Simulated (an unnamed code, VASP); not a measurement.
# K2GeSe3: results and run times by method

The system is a crystal of composition K2GeSe3. A relaxation of cell and atoms at the r²SCAN+rVV10 level (6 atoms, 4×4×4 k mesh) finished in 22 min in VASP, with 1 MPI rank on an Intel Xeon.

Starting cell: 6 atoms, space group R-3m, edges of 5.533 Å, angles of 73.7°, 25.38 Å³ per atom. Relaxation of cell and atoms, run with VASP 6.6.1. Settings: plane waves to 550 eV with PAW (Ge_d, K_sv, Se); a 4×4×4 k mesh; no spin polarisation. r²SCAN+rVV10 took 22 min with 1 MPI rank on an Intel Xeon. Result: relaxed volume 25.89 Å³/atom, no gap.

The time of r²SCAN+rVV10 includes a first relaxation with PBE, which took 4.6 min.

Starting cell: 6 atoms, space group R-3m, edges of 6.436 Å, angles of 60.8°, 32.01 Å³ per atom. Relaxation of cell and atoms, run with the unnamed code. Settings: plane waves to 420 eV with PAW; a 4×4×4 k mesh; no spin polarisation. PBEsol result: relaxed volume 25.38 Å³/atom, no gap.

Each step of the r²SCAN+rVV10 run was launched with `mpirun -np 1 vasp_std > vasp.out`.

Each time is the wall time of a single run on a shared host, where other jobs can slow it. The results hold for the settings shown, and need not be converged.
